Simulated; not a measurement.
# The cost of calculations on TiSiH3

TiSiH3 has 5 atoms, and is taken here with a charge of +1 and with spin multiplicity 1. A run at the SC-NEVPT2(8,8)/def2-SVP level (64 basis functions) took 40 s, on 1 thread of an Intel Xeon 6975P-C (Granite Rapids). Every run below took under five minutes.

Neighbour distances: Ti–Si 2.61 Å, Si–H 1.49 Å. Single points, run with an electronic-structure code. Settings: def2-SVP (64 functions). Each one ran with 1 thread of an Intel Xeon 6975P-C (Granite Rapids).

| Method | Energy (hartree) | Correlation energy (hartree) | Wall time | Notes |
| --- | --- | --- | --- | --- |
| PBE | −1139.79434 | – | 64 s | unrestricted |
| r²SCAN | −1140.11807 | – | 3.3 min | unrestricted; also forces |
| HF | −1138.61344 | – | 14 s | unrestricted |
| B3LYP | −1140.22512 | – | 27 s | unrestricted |
| r²SCAN0 | −1140.10068 | – | 2.4 min | unrestricted |
| ωB97X-V | −1140.01633 | – | 1.9 min | unrestricted |
| B2PLYP | −1139.79910 | – | 60 s | 14 frozen orbitals; unrestricted |
| RPA@PBE | −1138.90047 | −0.33175 | 71 s | 14 frozen orbitals; unrestricted |
| SC-NEVPT2(8,8) | −1138.71490 | – | 40 s | frozen core |

No ratio to PBE is drawn for the higher levels, because of different settings or searches for a lower state. ⟨S²⟩ of the unrestricted determinant reaches 1.02, against 0.00 for a pure spin state.

The SC-NEVPT2(8,8) run was launched with `dft run in.yaml --threads 1 --pin off --events-out ev --progress --plain --max-ram 2393MiB`.

Each time is the wall time of a single run on a shared host, where other jobs can slow it. The program was a development build of December 2026, and later builds may differ in speed. Unless noted, its times include a search for a lower state from other starts. The results hold for the settings shown, and need not be converged.
